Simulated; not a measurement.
# How long does PBE0 take for C2H6F2Zr?

C2H6F2Zr has 11 atoms, and is taken here with a charge of −1 and with spin multiplicity 2. A run at the PBE0/def2-TZVPD level (248 basis functions) took 12 s, on 2 threads of an Arm Neoverse V1. Every run below took under a minute.

Neighbour distances: Zr–F 1.91 Å, Zr–C 2.21 Å, C–H 1.10 to 1.11 Å. Single point, computed with an electronic-structure code. Settings: def2-TZVPD (248 functions); unrestricted; no search from other starts; core potential. PBE0 took 12 s on 2 threads of an Arm Neoverse V1. Result: energy −326.53282 hartree.

Another geometry was used too. Neighbour distances: Zr–F 1.87 to 2.00 Å, Zr–C 2.20 Å, C–H 1.08 to 1.16 Å. The geometry need not be a minimum. Single point with forces, run with an electronic-structure code. Settings: def2-mTZVPP (149 functions); unrestricted; density fitting; core potential. SVWN5 took 9.0 s on 4 threads of an Arm Neoverse V2. Result: energy −324.68421 hartree.

The PBE0/def2-TZVPD run was launched with `dft run input.yaml --threads 2 --pin off --max-ram 5220MiB --events-out events.jsonl --progress --plain --runs-dir runs`.

Each time is the wall time of a single run on a host shared with other jobs, which makes it rough. The program was a development build of December 2026, and later builds may differ in speed. Unless noted, its times include a search for a lower state from other starts. The results hold for the settings shown, and need not be converged.
